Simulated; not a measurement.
# What PBE and PBE0 cost for As2S2

As2S2 has 4 atoms, and is taken here with a charge of +1 and with spin multiplicity 2. A run at the PBE0-D4/def2-TZVP level (170 basis functions) took 19 s, on 4 threads of an Arm Neoverse N1. Every run below took under a minute.

Neighbour distances: As–As 2.34 Å, As–S 2.30 to 2.31 Å. Single points, computed with an electronic-structure code. Settings: def2-TZVP (170 functions); unrestricted; no search from other starts. Each one ran with 4 threads of an Arm Neoverse N1.
- PBE-D4 (started from an earlier run): 5.0 s; energy −5266.93633 hartree
- r²SCAN-D4 (started from an earlier run): 16 s; energy −5267.84927 hartree
- PBE0-D4: 19 s; energy −5267.10396 hartree

No ratio to PBE-D4 is drawn for r²SCAN-D4 or PBE0-D4, because of different settings or a start from an earlier run.

The PBE0-D4 run was launched with `dft run in.yaml --threads 4 --pin off --events-out ev --progress --plain --max-ram 4787MiB`.

Times are wall-clock times, each measured once on a shared host, where other jobs can slow it. The program was a development build of December 2026, and later builds may differ in speed. The results hold for the settings shown, and need not be converged.
